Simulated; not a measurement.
# Timings for AlNH6O3: CAM-B3LYP and BHLYP

AlNH6O3 has 11 atoms, and is taken here as neutral and with spin multiplicity 1. A geometry optimisation at the BHLYP/def2-SVP level (104 basis functions) needed 25 s, on 2 threads of an Intel Xeon 6975P-C (Granite Rapids). Every run below took under a minute.

Neighbour distances at the start: Al–O 1.68 to 1.69 Å, Al–N 1.86 Å, O–H 0.95 to 0.98 Å, N–H 1.01 Å. No bond of normal length joins AlNH4O2 and H2O, which come within 2.26 Å. Geometry optimisation, run with an electronic-structure code. Settings: def2-SVP (104 functions). BHLYP took 25 s on 2 threads of an Intel Xeon 6975P-C (Granite Rapids). Result: energy −526.20085 hartree, dipole 2.34 D.

Neighbour distances at the start: Al–O 1.70 to 1.71 Å, Al–N 1.87 Å, O–H 0.96 to 0.99 Å, N–H 1.01 Å. No bond of normal length joins AlNH4O2 and H2O, which come within 2.26 Å. Geometry optimisation, run with an electronic-structure code. Settings: 6-31G* (91 functions). CAM-B3LYP-D4 took 35 s on 4 threads of an Arm Neoverse V2. Result: energy −526.50944 hartree, dipole 2.04 D.

The BHLYP/def2-SVP run was launched with `dft run input.yaml --threads 2 --pin off --max-ram 3072MiB --backend cpu --events-out ev --progress --plain --runs-dir out`.

Times are wall-clock times, each measured once on a shared host, where other jobs can slow it. The program was a development build of December 2026, and later builds may differ in speed. Unless noted, its times include a search for a lower state from other starts. Results belong to these settings; their convergence is not shown here.
